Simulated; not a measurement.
# How long does r²SCAN take for C2H7AlBBr?

C2H7AlBBr (SMILES B[CH2][AlH-]1[CH2][Br+]1) has 12 atoms, and is taken here as neutral and with spin multiplicity 1. A run at the r²SCAN-D4/def2-SVP level (127 basis functions) finished in 4.8 s, on 2 threads of an AMD EPYC (Zen 3). Every run below took under ten seconds.

Neighbour distances include: Al–Br 2.51 Å, C–Br 2.03 Å, Al–C 2.00 to 2.01 Å, B–C 1.53 Å. Single points, computed with an electronic-structure code. Hardware for each run: 2 threads of an AMD EPYC (Zen 3).
- r²SCAN-D4 (def2-SVP, 127 functions; no search from other starts): 4.8 s; energy −2921.27491 hartree, HOMO–LUMO gap 5.27 eV
- HF (STO-3G, 49 functions): 0.72 s; energy −2886.96027 hartree

No ratio is drawn from the two times, since the runs differ in settings.

The r²SCAN-D4/def2-SVP run was launched with `dft run input.yaml --threads 2 --pin off --max-ram 5220MiB --events-out events.jsonl --progress --plain --runs-dir runs`.

Times are wall-clock times, each measured once on a host shared with other jobs, which makes it rough. The program was a development build of December 2026, and later builds may differ in speed. Unless noted, its times include a search for a lower state from other starts. Results belong to these settings; their convergence is not shown here.
